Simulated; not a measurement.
# What PBE0 and CCSD(T) cost for CFOSi

CFOSi has 4 atoms, and is taken here with a charge of +1 and with spin multiplicity 1. A run at the CCSD(T)/def2-TZVPP level (135 basis functions) finished in 25 s, on 1 thread of an AMD EPYC 7R43 (Zen 3).

Neighbour distances: Si–F 1.59 Å, C–O 1.12 Å. No bond of normal length joins CO and SiF, which come within 2.40 Å. Single points, computed with an electronic-structure code. Each run used 1 thread of an AMD EPYC 7R43 (Zen 3).
- PBE0 (def2-TZVPD, 160 functions; also forces): 6.3 s; energy −502.12851 hartree, HOMO–LUMO gap 6.30 eV
- CCSD(T) (def2-TZVPP, 135 functions; 8 frozen orbitals): 25 s; energy −501.68246 hartree, correlation energy −0.72574 hartree

No ratio is drawn from the two times, since the runs differ in settings.

The CCSD(T)/def2-TZVPP run was launched with `dft run input.yaml --threads 1 --pin off --max-ram 2610MiB --events-out events.jsonl --progress --plain --runs-dir runs`.

Each time is the wall time of a single run on a host shared with other jobs, which makes it rough. The program was a development build of December 2026, and later builds may differ in speed. Unless noted, its times include a search for a lower state from other starts. Results belong to these settings; their convergence is not shown here.
